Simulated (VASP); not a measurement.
The cost of calculations on BN

The system is a periodic cell of composition BN. A run at the r²SCAN level (32 atoms, 6×6×2 k mesh) took 61 min in VASP, with 1 MPI rank on a virtual AMD Turin.

Cell: 32 atoms, space group P1, edges of 5.088, 5.088 and 8.416 Å, angles of 90°, 90° and 120°, 5.90 Å³ per atom. Single point with forces and stress, computed with VASP 6.6.1. Settings: plane waves to 520 eV with PAW (B, N); a 6×6×2 k mesh; no spin polarisation. r²SCAN took 61 min with 1 MPI rank on a virtual AMD Turin. Result: gap 5.50 eV, pressure 1.9 GPa, largest force 2.936 eV/Å.

The forces show that the atoms are well away from equilibrium. The time of r²SCAN includes a first step with PBE, which took 21 min. A busy host probably lengthened the run of r²SCAN.

Cell: 32 atoms, space group P1, edges of 5.088, 5.088 and 8.416 Å, angles of 90°, 90° and 120°, 5.90 Å³ per atom. Its atoms' positions may differ from those above. Single point with forces and stress, run with VASP 6.6.1. Settings: plane waves to 520 eV with PAW (B, N); a 6×6×2 k mesh; no spin polarisation. PBEsol took 31 min with 1 MPI rank on an Intel Xeon Platinum 8259CL (Cascade Lake). Result: gap 4.62 eV, pressure 2.1 GPa, largest force 3.478 eV/Å.

The forces show that the atoms are well away from equilibrium.

Each step of the r²SCAN run was launched with:
    mpirun -np 1 vasp_std > vasp.out

Times are wall-clock times, each measured once on a shared host, where other jobs can slow it. Gaps are read on the k mesh, which can miss the band edges. Results belong to these settings; their convergence is not shown here.
